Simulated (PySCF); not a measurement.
# How long does WP04 take for C7H16Si?

C7H16Si (SMILES C=CC(C)CC(C)[SiH3]) has 24 atoms, and is taken here as neutral and with spin multiplicity 1. An NMR calculation at the WP04/6-31G* level (148 basis functions) finished in 24 s in PySCF, on 1 thread of an Arm Neoverse V1.

Neighbour distances: Si–C 1.91 Å, C–C 1.32 to 1.54 Å, Si–H 1.46 Å, C–H 1.08 to 1.10 Å. NMR calculations, computed with PySCF 2.14.0 (with in-house routines). Settings: density fitting. Each run used 1 thread of an Arm Neoverse V1.

| Method | Basis | Mean C shielding (ppm) | Mean H shielding (ppm) | HOMO–LUMO gap (eV) | Wall time |
| --- | --- | --- | --- | --- | --- |
| LDA | cc-pVDZ (196 functions) | 133.2 | 28.58 | 5.32 | 44 s |
| WP04 | 6-31G* (148 functions) | 129.9 | 30.23 | 6.72 | 24 s |

No cost ratio is given, since the runs differ in settings.

Times are wall-clock times, each measured once on a shared host, where other jobs can slow it. The results hold for the settings shown, and need not be converged.
